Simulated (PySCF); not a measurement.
# What PBE and PBE0 cost for Nd2H6O6

Nd2H6O6 has 14 atoms, and is taken here as neutral and with spin multiplicity 1. A run at the PBE0 level (180 basis functions) finished in 12 s in PySCF, on 4 threads of an Intel Xeon 6975P-C (Granite Rapids), building on an earlier run. Every run below took under a minute.

Neighbour distances: Nd–Nd 3.71 Å, Nd–O 2.12 to 2.36 Å, O–H 0.97 to 0.98 Å. Single points with forces, run with PySCF 2.14.0. Settings: Nd lcecp-1-SVP with ECP49, O def2-SVP, H def2-SVP (180 functions); density fitting; 3 f electrons in the core, outside the multiplicity; started from an earlier run. Each run used 4 threads of an Intel Xeon 6975P-C (Granite Rapids).

| Method | Energy (hartree) | HOMO–LUMO gap (eV) | Wall time |
| --- | --- | --- | --- |
| PBE | −522.46691 | 4.47 | 12 s |
| CAM-B3LYP | −522.70228 | 8.88 | 16 s |
| PBE0 | −522.41338 | 6.80 | 12 s |
| ωB97X | −522.80337 | 10.91 | 16 s |

No ratio to PBE is drawn for CAM-B3LYP, PBE0 or ωB97X, because of a start from an earlier run.

The PBE0 run was launched with `OMP_NUM_THREADS=4 python run.py`.

Each time is the wall time of a single run on a shared host, where other jobs can slow it. The results hold for the settings shown, and need not be converged.
